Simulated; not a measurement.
# Timings for In31SnP31: r²SCAN and HSE06

The system is a supercell of composition In31SnP31. A run at the HSE06 level (63 atoms, 1×1×1 shifted k mesh) finished in 27 s, on one NVIDIA GB200 GPU and 8 threads of an Arm Neoverse V2. Every run below took under a minute.

Cell: 63 atoms, edges of 11.756 Å, angles of 90°, 25.79 Å³ per atom. Single points with forces, populations and analysis of states, computed with an electronic-structure code. Settings: a 1×1×1 shifted k mesh; no spin polarisation; symmetry off. Each run used one NVIDIA GB200 GPU and 8 threads of an Arm Neoverse V2.
- r²SCAN (plane waves to 500 eV with PAW): 5.3 s; gap 1.00 eV, largest force 0.095 eV/Å
- HSE06 (plane waves to 420 eV with PAW): 27 s; gap 1.27 eV, largest force 0.167 eV/Å

No ratio is drawn from the two times, since the runs differ in settings.

The HSE06 run was launched with `dft run in.yaml --threads 8 --pin off --max-ram 118750MiB --runs-dir r --events-out ev --progress --plain --backend cuda --devices 0, --max-vram 170GiB`.

Each time is the wall time of a single run on a host shared with other jobs, which makes it rough. Other jobs may have used the GPU too. The program was a development build of December 2026, and later builds may differ in speed. Gaps lie between the cell's highest filled and lowest empty level on the k mesh. Results belong to these settings; their convergence is not shown here.
